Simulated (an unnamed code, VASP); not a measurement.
# Timings for SrSn2As2: r²SCAN

The system is a crystal of composition SrSn2As2. A relaxation of cell and atoms at the r²SCAN+rVV10 level (10 atoms, 6×6×6 k mesh) finished in 2.4 min in the unnamed code, on 4 threads of an Arm Neoverse V1.

Starting cell: 10 atoms, space group I4_1/amd, edges of 8.451 Å, angles of 138.3°, 138.3° and 60.5°, 26.46 Å³ per atom. Relaxation of cell and atoms, computed with the unnamed code. Settings: plane waves to 500 eV with PAW; a 6×6×6 k mesh; no spin polarisation. r²SCAN+rVV10 took 2.4 min on 4 threads of an Arm Neoverse V1. Result: relaxed volume 27.03 Å³/atom, no gap.

The cell is the same as at the start above. Single point with forces, stress and fields on a grid, run with VASP 6.6.1. Settings: plane waves to 500 eV with PAW (As, Sn_d, Sr_sv); a 4×4×4 k mesh; no spin polarisation; PBEsol with 1 MPI rank on an AMD EPYC (Zen 5). Result: no gap, pressure 0.1 GPa, largest force 0.006 eV/Å.

The r²SCAN+rVV10 run was launched with `dft run input.yaml --threads 4 --pin off --max-ram 4608MiB --backend cpu --events-out ev --progress --plain --runs-dir out`.

Times are wall-clock times, each measured once on a shared host, where other jobs can slow it. The times of the unnamed code are those of a development build of December 2026. Results belong to these settings; their convergence is not shown here.
